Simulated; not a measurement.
# Timings for GaAlSi2H3Cl: HF and r²SCAN

GaAlSi2H3Cl has 8 atoms, and is taken here as neutral and with spin multiplicity 1. A run at the r²SCAN-D4/def2-SVP level (119 basis functions) finished in 5.7 s, on 2 threads of an Intel Xeon Platinum 8259CL (Cascade Lake). Every run below took under ten seconds.

Neighbour distances include: Ga–Cl 2.57 Å, Ga–Si 2.79 to 2.84 Å, Ga–Al 2.75 Å, Al–Cl 2.13 Å. Single points, run with an electronic-structure code. Hardware for each run: 2 threads of an Intel Xeon Platinum 8259CL (Cascade Lake).

| Method | Basis | Energy (hartree) | Wall time | Notes |
| --- | --- | --- | --- | --- |
| r²SCAN-D4 | def2-SVP (119 functions) | −3207.41061 | 5.7 s | no search from other starts |
| HF | STO-3G (57 functions) | −3167.22908 | 5.1 s |  |

No cost ratio is given, since the runs differ in settings.

The r²SCAN-D4/def2-SVP run was launched with `dft run input.yaml --threads 2 --pin off --max-ram 4350MiB --events-out events.jsonl --progress --plain --runs-dir runs`.

Times are wall-clock times, each measured once on a shared host, where other jobs can slow it. The times of the program are those of a development build of December 2026. Unless noted, its times include a search for a lower state from other starts. The results hold for the settings shown, and need not be converged.
